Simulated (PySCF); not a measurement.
# What PBE and ωB97X cost for AuH4O2Br

AuH4O2Br has 8 atoms, and is taken here as neutral and with spin multiplicity 1. A run at the ωB97X level (112 basis functions) finished in 9.0 s in PySCF, on 2 threads of an Arm Neoverse V1, building on an earlier run. Every run below took under ten seconds.

Neighbour distances: Au–Br 2.40 Å, O–H 0.97 Å. No bond of normal length joins AuBr, H2O and H2O, which come within 2.53 Å. Single points with forces, run with PySCF 2.14.0. Settings: Au def2-SVP with ECP60, Br def2-SVP, O def2-SVP, H def2-SVP (112 functions); density fitting; started from an earlier run. Hardware for each run: 2 threads of an Arm Neoverse V1.

| Method | Energy (hartree) | HOMO–LUMO gap (eV) | Dipole (D) | Wall time |
| --- | --- | --- | --- | --- |
| PBE | −2861.84936 | 2.77 | 6.95 | 6.5 s |
| revPBE | −2862.17172 | 2.82 | 6.99 | 6.4 s |
| ωB97X | −2862.38027 | 9.30 | 7.62 | 9.0 s |

No ratio to PBE is drawn for ωB97X, because of a start from an earlier run.

The ωB97X run was launched with `OMP_NUM_THREADS=2 python run.py`.

Each time is the wall time of a single run on a host shared with other jobs, which makes it rough. The results hold for the settings shown, and need not be converged.
